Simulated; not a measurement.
# Si2H2O at 3 levels of theory: results, times and hardware

Si2H2O (SMILES O[Si]#[SiH]) has 5 atoms, and is taken here as neutral and with spin multiplicity 1. A geometry optimisation at the PBE0-D4/def2-TZVP level (117 basis functions) finished in 32 s, on 2 threads of an Arm Neoverse V2. Every run below took under a minute.

Neighbour distances: Si–Si 2.27 Å, Si–O 1.68 Å, Si–H 1.53 Å, O–H 0.95 Å. Single points, computed with an electronic-structure code. Each run used 1 thread of an AMD EPYC (Zen 3).

| Method | Basis | Energy (hartree) | Wall time | Notes |
| --- | --- | --- | --- | --- |
| r²SCAN-D4 | def2-SVP (60 functions) | −654.98339 | 3.3 s | no search from other starts |
| HF | STO-3G (25 functions) | −646.08235 | 0.61 s |  |

No cost ratio is given, since the runs differ in settings.

Neighbour distances at the start: Si–Si 2.18 Å, Si–O 1.68 Å, Si–H 1.50 Å, O–H 0.95 Å. Geometry optimisation, run with an electronic-structure code. Settings: def2-TZVP (117 functions). PBE0-D4 took 32 s on 2 threads of an Arm Neoverse V2. Result: energy −655.08261 hartree, dipole 2.24 D.

The PBE0-D4/def2-TZVP run was launched with `dft run in.yaml --threads 2 --pin off --events-out ev --progress --plain --max-ram 4352MiB`.

Each time is the wall time of a single run on a shared host, where other jobs can slow it. The times of the program are those of a development build of December 2026. Unless noted, its times include a search for a lower state from other starts. Results belong to these settings; their convergence is not shown here.
